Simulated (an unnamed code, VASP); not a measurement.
# Timings for Ba4Ta2O9: PBE and r²SCAN

The system is a periodic cell of composition Ba4Ta2O9. A run at the r²SCAN level (30 atoms, 4×4×2 k mesh) needed 2.0 min in the unnamed code, on 1 thread of an Arm Neoverse V2.

Cell: 30 atoms, space group P-3c1, edges of 6.265, 6.265 and 15.931 Å, angles of 90°, 90° and 120°, 18.05 Å³ per atom. Single points with forces, stress, populations and field gradients, computed with the unnamed code. Settings: a 4×4×2 k mesh; no spin polarisation. Hardware for each run: 1 thread of an Arm Neoverse V2.

| Method | Basis | Gap (eV) | Pressure (GPa) | Largest force (eV/Å) | Wall time |
| --- | --- | --- | --- | --- | --- |
| PBE | PAW, 420 eV | 3.66 | −1.8 | 0.138 | 65 s |
| r²SCAN | PAW, 500 eV | 4.15 | −4.3 | 0.476 | 2.0 min |

No cost ratio is given, since the runs differ in settings.

The cell is the same as above. Single point with forces, stress and field gradients, computed with VASP 6.6.1. Settings: plane waves to 580 eV with PAW (Ba_sv, O, Ta_pv); a 4×4×2 k mesh; no spin polarisation. r²SCAN result: gap 4.08 eV, pressure −2.8 GPa, largest force 0.421 eV/Å.

The r²SCAN (unnamed code) run was launched with `dft run input.yaml --threads 1 --pin off --max-ram 2560MiB --backend cpu --events-out ev --progress --plain --runs-dir out`.

Times are wall-clock times, each measured once on a shared host, where other jobs can slow it. The times of the unnamed code are those of a development build of December 2026. Gaps are read on the k mesh, which can miss the band edges. The results hold for the settings shown, and need not be converged.
